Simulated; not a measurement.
What PBE and CCSD(T) cost for Mg2I3

Mg2I3 has 5 atoms, and is taken here as neutral and with spin multiplicity 2. A run at the CCSD(T)/def2-SVP level (114 basis functions) finished in 98 s, on 4 threads of an Arm Neoverse V2, building on an earlier run. Every run below took under five minutes.

Neighbour distances: Mg–I 2.60 to 2.84 Å. Single points, computed with an electronic-structure code. Settings: unrestricted; no search from other starts; core potential; started from an earlier run. Hardware for each run: 4 threads of an Arm Neoverse V2.

Method     Basis                      Energy (hartree)  Correlation energy (hartree)  Dipole (D)  Wall time  Notes
PBE-D4     def2-TZVP (214 functions)  −1293.19181       –                             0.33        4.1 s      also forces
r²SCAN-D4  def2-TZVP (214 functions)  −1293.77200       –                             –           10 s
HF         def2-TZVP (214 functions)  −1289.40560       –                             –           4.4 s
BHLYP-D4   def2-TZVP (214 functions)  −1293.33847       –                             –           7.5 s
PBE0-D4    def2-TZVP (214 functions)  −1293.30660       –                             –           7.5 s
PBE-QIDH   def2-TZVP (214 functions)  −1292.77283       –                             –           13 s       14 frozen orbitals
MP2        def2-TZVP (214 functions)  −1291.27074       −1.86514                      –           8.5 s      14 frozen orbitals
CCSD(T)    def2-SVP (114 functions)   −1289.69134       −0.45529                      –           98 s       14 frozen orbitals

No ratio to PBE-D4/def2-TZVP is drawn for the higher levels, since the runs differ in settings.

The CCSD(T)/def2-SVP run was launched with:
    dft run in.yaml --threads 4 --pin off --events-out ev --progress --plain --max-ram 4787MiB

Each time is the wall time of a single run on a host shared with other jobs, which makes it rough. The times of the program are those of a development build of December 2026. Results belong to these settings; their convergence is not shown here.
